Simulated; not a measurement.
# The cost of calculations on Zn31Se32

The system is a supercell of composition Zn31Se32 with a charge of −2 per cell. A run at the HSE06 level (63 atoms, 1×1×1 shifted k mesh) finished in 61 s, on one NVIDIA GB300 GPU and 8 threads of an Arm Neoverse V2. Every run below took under five minutes.

Cell: 63 atoms, edges of 11.267 Å, angles of 90°, 22.70 Å³ per atom. Single point with forces, populations and analysis of states, computed with an electronic-structure code. Settings: plane waves to 420 eV with PAW; a 1×1×1 shifted k mesh; no spin polarisation; symmetry off. HSE06 took 61 s on one NVIDIA GB300 GPU and 8 threads of an Arm Neoverse V2. Result: gap 3.42 eV, largest force 0.062 eV/Å.

Starting cell: 63 atoms, edges of 11.267 Å, angles of 90°, 22.70 Å³ per atom. Its atoms' positions may differ from those above. Relaxation of the atoms, run with an electronic-structure code. Further output: populations. Settings: plane waves to 420 eV with PAW; a 1×1×1 shifted k mesh; no spin polarisation; symmetry off. PBEsol took 9.2 s on one NVIDIA GB300 GPU and 8 threads of an Arm Neoverse V2. Result: gap 2.28 eV.

The HSE06 run was launched with `dft run in.yaml --threads 8 --pin off --max-ram 118750MiB --runs-dir r --events-out ev --progress --plain --backend cuda --devices 0,`.

Each time is the wall time of a single run on a host shared with other jobs, which makes it rough. Other jobs may have used the GPU too. The times of the program are those of a development build of December 2026. Gaps lie between the cell's highest filled and lowest empty level on the k mesh. Results belong to these settings; their convergence is not shown here.
